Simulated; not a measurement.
# Au5: results and run times by method

The system is an interface cell of composition Au5. A relaxation of the atoms and part of the cell at the r²SCAN level (5 atoms, 18×18×7 k mesh) needed 1.7 min, on 4 threads of an Intel Xeon Platinum 8488C (Sapphire Rapids). Every run below took under five minutes.

Starting cell: 5 atoms, edges of 2.916, 2.916 and 11.906 Å, angles of 90°, 90° and 120°. Relaxation of the atoms and part of the cell, run with an electronic-structure code. Further output: fields on a grid. Settings: plane waves to 500 eV with PAW (an earlier set); an 18×18×7 k mesh; no spin polarisation. r²SCAN took 1.7 min on 4 threads of an Intel Xeon Platinum 8488C (Sapphire Rapids). Result: no gap.

Another structure of this composition, at the start: 5 atoms, edges of 2.940, 2.940 and 12.003 Å, angles of 90°, 90° and 120°. Relaxation of the atoms and part of the cell, run with an electronic-structure code. Further output: fields on a grid. Settings: plane waves to 600 eV with PAW (an earlier set); an 18×18×7 k mesh; no spin polarisation. PBE took 47 s on 4 threads of an Intel Xeon 6975P-C (Granite Rapids). Result: no gap.

The r²SCAN run was launched with `dft run input.yaml --threads 4 --pin off --max-ram 10240MiB --backend cpu --events-out ev --progress --plain --runs-dir out`.

Times are wall-clock times, each measured once on a host shared with other jobs, which makes it rough. The program was a development build of December 2026, and later builds may differ in speed. The results hold for the settings shown, and need not be converged.
